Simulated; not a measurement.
# The cost of calculations on CuN

The system is a crystal of composition CuN. A run at the r²SCAN+U level (4 atoms, 7×7×4 k mesh) needed 8.1 s, on 2 threads of an Intel Xeon at 2.7 GHz. Every run below took under ten seconds.

Cell: 4 atoms, space group P6_3/mmc, edges of 3.135, 3.135 and 4.369 Å, angles of 90°, 90° and 120°, 9.30 Å³ per atom. Single points with forces and stress, run with an electronic-structure code. Settings: a 7×7×4 k mesh; spin-polarised.
- LDA+U (plane waves to 420 eV with PAW; U = 5 eV on Cu; total moment held; also populations): 3.1 s on 2 threads of an Arm Neoverse N1; no gap, pressure −5.9 GPa, net moment 0.00 μB
- PBEsol+U (plane waves to 420 eV with PAW; U = 8 eV on Cu): 5.1 s on 2 threads of an Intel Xeon at 2.7 GHz; no gap, pressure 4.3 GPa, net moment 0.00 μB
- r²SCAN+U (plane waves to 500 eV with PAW; U = 6 eV on Cu; total moment held): 8.1 s on 2 threads of an Intel Xeon at 2.7 GHz; no gap, pressure 8.4 GPa, net moment 2.00 μB

No ratio to LDA+U is drawn for r²SCAN+U, since the runs differ in hardware and settings.

The r²SCAN+U run was launched with `dft run input.yaml --threads 2 --pin off --max-ram 5632MiB --backend cpu --events-out ev --progress --plain --runs-dir out`.

Times are wall-clock times, each measured once on a host shared with other jobs, which makes it rough. The times of the program are those of a development build of December 2026. With spin, its times can include a search for a lower state. Some runs may not have reached the lowest state. Results belong to these settings; their convergence is not shown here.
